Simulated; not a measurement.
# Ge2H5F at 12 levels of theory: results, times and hardware

Ge2H5F (SMILES [F][GeH2][GeH3]) has 8 atoms, and is taken here as neutral and with spin multiplicity 1. A run at the CCSD(T)/def2-TZVPP level (197 basis functions) finished in 62 s, on 4 threads of an Arm Neoverse V2.

Neighbour distances: Ge–Ge 2.42 Å, Ge–F 1.75 Å, Ge–H 1.53 to 1.54 Å. Single points, computed with an electronic-structure code. Each one ran with 4 threads of an Arm Neoverse V2.

| Method | Basis | Energy (hartree) | Correlation energy (hartree) | HOMO–LUMO gap (eV) | Dipole (D) | Wall time | Notes |
| --- | --- | --- | --- | --- | --- | --- | --- |
| BLYP-D4 | def2-TZVPP (197 functions) | −4257.03492 | – | 5.82 | – | 1.2 s |  |
| revPBE-D4 | def2-TZVPP (197 functions) | −4256.58782 | – | 5.90 | – | 1.1 s |  |
| B97M-V | def2-TZVPP (197 functions) | −4256.12398 | – | 6.39 | – | 5.0 s |  |
| r²SCAN-D4 | def2-TZVPP (197 functions) | −4256.87282 | – | 6.40 | 2.08 | 2.7 s | also forces |
| HF | def2-TZVPP (197 functions) | −4253.16352 | – | – | – | 0.85 s |  |
| HSE06-D4 | def2-TZVPP (197 functions) | −4256.30832 | – | 7.10 | – | 1.9 s |  |
| PBE0-D4 | def2-TZVPP (197 functions) | −4256.31231 | – | 7.87 | – | 1.8 s |  |
| r²SCANh-D4 | def2-TZVPP (197 functions) | −4256.85163 | – | 7.13 | – | 2.8 s |  |
| PBE-QIDH | def2-TZVPP (197 functions) | −4255.64380 | – | – | – | 3.0 s | 19 frozen orbitals |
| MP2 | def2-QZVPP (385 functions) | −4254.58042 | −1.32694 | – | – | 11 s | 19 frozen orbitals |
| RPA@PBE | def2-TZVPP (197 functions) | −4254.32325 | −1.23260 | – | – | 2.4 s | 19 frozen orbitals |
| CCSD(T) | def2-TZVPP (197 functions) | −4253.98590 | −0.82233 | – | – | 62 s | 19 frozen orbitals |

At the same numerical settings on the same kind of machine, PBE-QIDH/def2-TZVPP took about 2.5 times as long as BLYP-D4/def2-TZVPP, RPA@PBE/def2-TZVPP about 2.0 times and CCSD(T)/def2-TZVPP about 52 times. No ratio to BLYP-D4/def2-TZVPP is drawn for r²SCAN-D4/def2-TZVPP or MP2/def2-QZVPP, since the runs differ in settings.

The CCSD(T)/def2-TZVPP run was launched with `dft run in.yaml --threads 4 --pin off --events-out ev --progress --plain --max-ram 10444MiB`.

Each time is the wall time of a single run on a host shared with other jobs, which makes it rough. The times of the program are those of a development build of December 2026. Unless noted, its times include a search for a lower state from other starts. The results hold for the settings shown, and need not be converged.
